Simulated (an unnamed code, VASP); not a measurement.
# Timings for Ga2AsP: PBE, HSE06 and more

The system is a crystal of composition Ga2AsP. A run at the HSE06 level (8 atoms, 4×2×2 k mesh) took 58 s in the unnamed code, on one NVIDIA H100 GPU and 2 threads of an AMD EPYC 7R13 (Zen 3).

Cell: 8 atoms, space group Pmc2_1, edges of 3.918, 6.782 and 6.457 Å, angles of 90°, 21.45 Å³ per atom. Single points with forces, stress and bands on a path, run with the unnamed code. Settings: no spin polarisation.

| Method | Basis | k mesh | Gap (eV) | Pressure (GPa) | Largest force (eV/Å) | Wall time | Hardware | Notes |
| --- | --- | --- | --- | --- | --- | --- | --- | --- |
| PBE | PAW, 420 eV | 6×4×4 | 0.99 | 2.6 | 0.049 | 33 s | 2 threads, AMD EPYC 7R13 (Zen 3) |  |
| r²SCAN | PAW, 500 eV | 6×4×4 | 1.36 | 0.0 | 0.005 | 26 s | 2 threads, AMD EPYC 7R13 (Zen 3) |  |
| HSE06 | PAW, 420 eV | 4×2×2 | 1.77 | 0.6 | 0.037 | 58 s | 1 × NVIDIA H100 + 2 threads, AMD EPYC 7R13 (Zen 3) |  |
| PBE0 | PAW, 420 eV | 4×2×2 | 2.44 | 0.4 | 0.036 | 89 s | 1 × NVIDIA H100 + 2 threads, AMD EPYC 7R13 (Zen 3) | also fields on a grid |

No ratio to PBE is drawn for r²SCAN, HSE06 or PBE0, since the runs differ in hardware or settings.

Starting cell: 8 atoms, space group Pmc2_1, edges of 3.966, 6.864 and 6.529 Å, angles of 90°, 22.22 Å³ per atom. Relaxation of cell and atoms, run with VASP 6.6.1. Settings: plane waves to 550 eV with PAW (As, Ga_d, P); a 6×4×4 k mesh; no spin polarisation; r²SCAN with 1 MPI rank on an AMD EPYC (Zen 5). Result: relaxed volume 21.45 Å³/atom, gap 1.36 eV.

r²SCAN includes a first relaxation with PBE.

Each step of the r²SCAN (VASP) run was launched with `mpirun -np 1 vasp_std > vasp.out`.

Each time is the wall time of a single run on a host shared with other jobs, which makes it rough. Other jobs may have used the GPU too. The times of the unnamed code are those of a development build of December 2026. Gaps are read on the k mesh, which can miss the band edges. The results hold for the settings shown, and need not be converged.
